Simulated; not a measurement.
# How long does HSE06 take for Ga32N31?

The system is a supercell of composition Ga32N31 with a charge of −1 per cell. A run at the HSE06 level (63 atoms, 1×1×1 shifted k mesh) took 22 s, on one NVIDIA GB300 GPU and 8 threads of an Arm Neoverse V2. Every run below took under a minute.

Cell: 63 atoms, edges of 8.996 Å, angles of 90°, 11.56 Å³ per atom. Single point with forces, populations and analysis of states, computed with an electronic-structure code. Settings: plane waves to 420 eV with PAW; a 1×1×1 shifted k mesh; no spin polarisation; symmetry off. HSE06 took 22 s on one NVIDIA GB300 GPU and 8 threads of an Arm Neoverse V2. Result: gap 1.68 eV, largest force 0.213 eV/Å.

Starting cell: 63 atoms, edges of 8.996 Å, angles of 90°, 11.56 Å³ per atom. Its atoms' positions may differ from those above. Relaxation of the atoms, run with an electronic-structure code. Further output: populations. Settings: plane waves to 420 eV with PAW; a 1×1×1 shifted k mesh; no spin polarisation; symmetry off. PBEsol took 12 s on one NVIDIA GB300 GPU and 8 threads of an Arm Neoverse V2. Result: gap 0.94 eV.

The HSE06 run was launched with `dft run in.yaml --threads 8 --pin off --max-ram 118750MiB --runs-dir r --events-out ev --progress --plain --backend cuda --devices 0,`.

Times are wall-clock times, each measured once on a host shared with other jobs, which makes it rough. Other jobs may have used the GPU too. The times of the program are those of a development build of December 2026. Gaps lie between the cell's highest filled and lowest empty level on the k mesh. The 1×1×1 mesh is coarse, and a denser one would cost more. The results hold for the settings shown, and need not be converged.
